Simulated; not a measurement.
# Pd2O3: results and run times by method

Pd2O3 has 5 atoms, and is taken here as neutral and with spin multiplicity 1. A run at the CCSD(T)/def2-TZVP level (173 basis functions) needed 5.1 min, on 4 threads of an Arm Neoverse V2, building on an earlier run. Every run below took under ten minutes.

Neighbour distances: Pd–Pd 2.79 Å, Pd–O 1.72 to 1.96 Å. Single points, run with an electronic-structure code. Settings: def2-TZVP (173 functions); no search from other starts; core potential; started from an earlier run. Each run used 4 threads of an Arm Neoverse V2.

| Method | Energy (hartree) | Correlation energy (hartree) | HOMO–LUMO gap (eV) | Dipole (D) | Wall time | Notes |
| --- | --- | --- | --- | --- | --- | --- |
| PBE-D4 | −481.26788 | – | 0.56 | 5.10 | 2.1 s | also forces |
| r²SCAN-D4 | −481.41005 | – | 0.81 | – | 4.0 s |  |
| B3LYP-D4 | −481.48058 | – | 2.45 | – | 3.3 s |  |
| BHLYP-D4 | −480.97426 | – | 5.52 | – | 3.5 s |  |
| PBE0-D4 | −481.11364 | – | 2.92 | – | 2.9 s |  |
| RPA@PBE | −480.82637 | −2.59526 | – | – | 17 s | 3 frozen orbitals |
| CCSD(T) | −480.24156 | −1.84148 | – | – | 5.1 min | 3 frozen orbitals |

No ratio to PBE-D4 is drawn for the higher levels, since the runs differ in settings. The T1 diagnostic reaches 0.049, so coupled cluster is less dependable here than usual.

The CCSD(T) run was launched with `dft run in.yaml --threads 4 --pin off --events-out ev --progress --plain --max-ram 4787MiB`.

Each time is the wall time of a single run on a shared host, where other jobs can slow it. The times of the program are those of a development build of December 2026. Results belong to these settings; their convergence is not shown here.
